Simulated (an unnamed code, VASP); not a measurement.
# How long does HSE06 take for Ni3H?

The system is a crystal of composition Ni3H. A run at the HSE06 level (4 atoms, 4×4×4 k mesh) finished in 30 min in VASP, with 1 MPI rank on an AMD EPYC 7R13 (Zen 3).

Starting cell: 4 atoms, space group Pm-3m, edges of 3.380 Å, angles of 90°, 9.65 Å³ per atom. Relaxation of cell and atoms, computed with the unnamed code. Settings: plane waves to 420 eV with PAW; a 14×14×14 k mesh; no spin polarisation; PBE. Result: relaxed volume 9.66 Å³/atom, no gap.

Another cell: 4 atoms, space group Pm-3m, edges of 3.175 Å, angles of 90°, 8.00 Å³ per atom. Single point, computed with VASP 6.6.1. Settings: plane waves to 520 eV with PAW (H, Ni); a 4×4×4 k mesh; no spin polarisation. HSE06 took 30 min with 1 MPI rank on an AMD EPYC 7R13 (Zen 3). Result: no gap, pressure 39.1 GPa.

The time of HSE06 includes a first step with PBE, which took 16 s.

Each step of the HSE06 run was launched with `mpirun -np 1 vasp_std > vasp.out`.

Times are wall-clock times, each measured once on a host shared with other jobs, which makes it rough. The 4×4×4 mesh is coarse, and a denser one would cost more. The results hold for the settings shown, and need not be converged.
